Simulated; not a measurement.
# How long does PBE0 take for C11H14N4?

C11H14N4 has 29 atoms, and is taken here with a charge of −1 and with spin multiplicity 2. A run at the PBE0-D4/def2-SVP level (280 basis functions) needed 22 s, on 4 threads of an Arm Neoverse V1, building on an earlier run. Every run below took under a minute.

Neighbour distances: C–N 1.19 to 1.45 Å, C–C 1.38 to 1.53 Å, C–H 1.10 to 1.12 Å. No bond of normal length joins C9H14N and C2N3, which come within 2.33 Å. Single points, run with an electronic-structure code. Settings: def2-SVP (280 functions); unrestricted; no search from other starts; started from an earlier run. Each run used 4 threads of an Arm Neoverse V1.

| Method | Energy (hartree) | Wall time |
| --- | --- | --- |
| PBE-D4 | −645.35389 | 12 s |
| PBE0-D4 | −645.39400 | 22 s |

No ratio is drawn from the two times, because of a start from an earlier run. The highest filled level lies above zero in at least one run, where the extra charge is then held only by the finite basis.

The PBE0-D4 run was launched with `dft run in.yaml --threads 4 --pin off --events-out ev --progress --plain --max-ram 6963MiB`.

Times are wall-clock times, each measured once on a host shared with other jobs, which makes it rough. The program was a development build of December 2026, and later builds may differ in speed. The results hold for the settings shown, and need not be converged.
